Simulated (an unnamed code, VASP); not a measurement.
# Ga7Al5P12 at 3 levels of theory: results, times and hardware

The system is an interface cell of composition Ga7Al5P12. A run at the HSE06 level (24 atoms, 4×4×1 k mesh) finished in 29 s in the unnamed code, on one NVIDIA H100 GPU and 4 threads of an AMD EPYC 7R13 (Zen 3).

Cell: 24 atoms, edges of 3.846, 3.846 and 32.771 Å, angles of 90°. Single points with forces, populations and analysis of states, run with the unnamed code. Settings: a 4×4×1 k mesh; no spin polarisation. Hardware for each run: one NVIDIA H100 GPU and 4 threads of an AMD EPYC 7R13 (Zen 3).
- r²SCAN (plane waves to 500 eV with PAW): 5.1 s; gap 1.61 eV, largest force 0.041 eV/Å
- HSE06 (plane waves to 420 eV with PAW): 29 s; gap 2.00 eV, largest force 0.086 eV/Å

No cost ratio is given, since the runs differ in settings.

The cell is the same as above. Single points with forces and stress, run with VASP 6.6.1. Settings: no spin polarisation.
- PBEsol (plane waves to 400 eV with PAW (Al, Ga_d, P); 6×6×1 mesh): gap 1.20 eV, largest force 0.018 eV/Å
- r²SCAN (plane waves to 440 eV with PAW (Al, Ga_d, P); 4×4×1 mesh): gap 1.62 eV, largest force 0.068 eV/Å

r²SCAN includes a first step with PBE.

The HSE06 run was launched with `dft run in.yaml --threads 4 --pin off --max-ram 42750MiB --runs-dir r --events-out ev --progress --plain --backend cuda --devices 0, --max-vram 37GiB`.

Times are wall-clock times, each measured once on a host shared with other jobs, which makes it rough. Other jobs may have used the GPU too. The unnamed code was a development build of December 2026, and later builds may differ in speed. Gaps lie between the cell's highest filled and lowest empty level on the k mesh. The results hold for the settings shown, and need not be converged.
